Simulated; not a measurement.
# The cost of calculations on Li7H7

Li7H7 has 14 atoms, and is taken here as neutral and with spin multiplicity 3, which need not be its ground state. A run at the PBE0-D4/def2-TZVP level (140 basis functions) needed 8.5 s, on 4 threads of an Intel Xeon at 2.5 GHz. Every run below took under a minute.

Neighbour distances: Li–Li 2.53 to 3.02 Å, Li–H 1.69 to 1.95 Å, H–H 0.76 Å. No bond of normal length joins Li7H5 and H2, which come within 2.05 Å. Single points, run with an electronic-structure code. Settings: def2-TZVP (140 functions); unrestricted; no search from other starts. Hardware for each run: 4 threads of an Intel Xeon at 2.5 GHz.

| Method | Energy (hartree) | Wall time | Notes |
| --- | --- | --- | --- |
| PBE-D4 | −56.66679 | 6.0 s | started from an earlier run |
| r²SCAN-D4 | −56.80451 | 14 s | started from an earlier run |
| PBE0-D4 | −56.70334 | 8.5 s |  |

No ratio to PBE-D4 is drawn for r²SCAN-D4 or PBE0-D4, because of different settings or a start from an earlier run.

The PBE0-D4 run was launched with `dft run in.yaml --threads 4 --pin off --events-out ev --progress --plain --max-ram 3916MiB`.

Each time is the wall time of a single run on a shared host, where other jobs can slow it. The program was a development build of December 2026, and later builds may differ in speed. The results hold for the settings shown, and need not be converged.
